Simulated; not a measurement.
The cost of calculations on BGeSi2NH10

BGeSi2NH10 (SMILES BN([SiH3])[SiH2][GeH3]) has 15 atoms, and is taken here as neutral and with spin multiplicity 1. A run at the CCSD(T)/def2-SVP level (146 basis functions) needed 63 s, on 2 threads of an Intel Xeon at 2.5 GHz (Skylake/Cascade Lake). Every run below took under five minutes.

Neighbour distances include: Ge–Si 2.38 Å, Si–N 1.78 Å, B–N 1.41 Å, Ge–H 1.53 to 1.54 Å. Single points, run with an electronic-structure code. Hardware for each run: 2 threads of an Intel Xeon at 2.5 GHz (Skylake/Cascade Lake).

Method   Basis                       Energy (hartree)  Correlation energy (hartree)  Wall time  Notes
MP2      def2-TZVPP (334 functions)  −2739.14029       −0.83016                      34 s       21 frozen orbitals
CCSD(T)  def2-SVP (146 functions)    −2738.52807       −0.78380                      63 s       21 frozen orbitals

No cost ratio is given, since the runs differ in settings.

Another geometry was used too. Neighbour distances include: Ge–Si 2.32 Å, Si–N 1.76 Å, B–N 1.40 Å, Ge–H 1.50 to 1.51 Å. Single point, run with an electronic-structure code. Settings: def2-SVP (146 functions); no search from other starts. r²SCAN-D4 took 7.2 s on 2 threads of an Intel Xeon at 2.5 GHz (Skylake/Cascade Lake). Result: energy −2741.03130 hartree, HOMO–LUMO gap 6.52 eV.

The CCSD(T)/def2-SVP run was launched with:
    dft run input.yaml --threads 2 --pin off --max-ram 5220MiB --events-out events.jsonl --progress --plain --runs-dir runs

Times are wall-clock times, each measured once on a shared host, where other jobs can slow it. The times of the program are those of a development build of December 2026. Unless noted, its times include a search for a lower state from other starts. The results hold for the settings shown, and need not be converged.
